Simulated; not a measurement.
# Mo4N4 at 3 levels of theory: results, times and hardware

Mo4N4 has 8 atoms, and is taken here with a charge of +1 and with spin multiplicity 2. A run at the PBE0-D4/def2-TZVP level (284 basis functions) finished in 2.0 min, on 4 threads of an Arm Neoverse V1. Every run below took under five minutes.

Neighbour distances: Mo–Mo 2.47 to 2.76 Å, Mo–N 1.84 to 1.93 Å. Single points, computed with an electronic-structure code. Settings: def2-TZVP (284 functions); unrestricted; no search from other starts; core potential. Each run used 4 threads of an Arm Neoverse V1.
- PBE-D4 (started from an earlier run): 16 s; energy −491.75683 hartree
- r²SCAN-D4 (started from an earlier run): 36 s; energy −491.84711 hartree
- PBE0-D4: 2.0 min; energy −491.46461 hartree

No ratio to PBE-D4 is drawn for r²SCAN-D4 or PBE0-D4, because of different settings or a start from an earlier run.

The PBE0-D4 run was launched with `dft run in.yaml --threads 4 --pin off --events-out ev --progress --plain --max-ram 4787MiB`.

Each time is the wall time of a single run on a shared host, where other jobs can slow it. The times of the program are those of a development build of December 2026. Results belong to these settings; their convergence is not shown here.
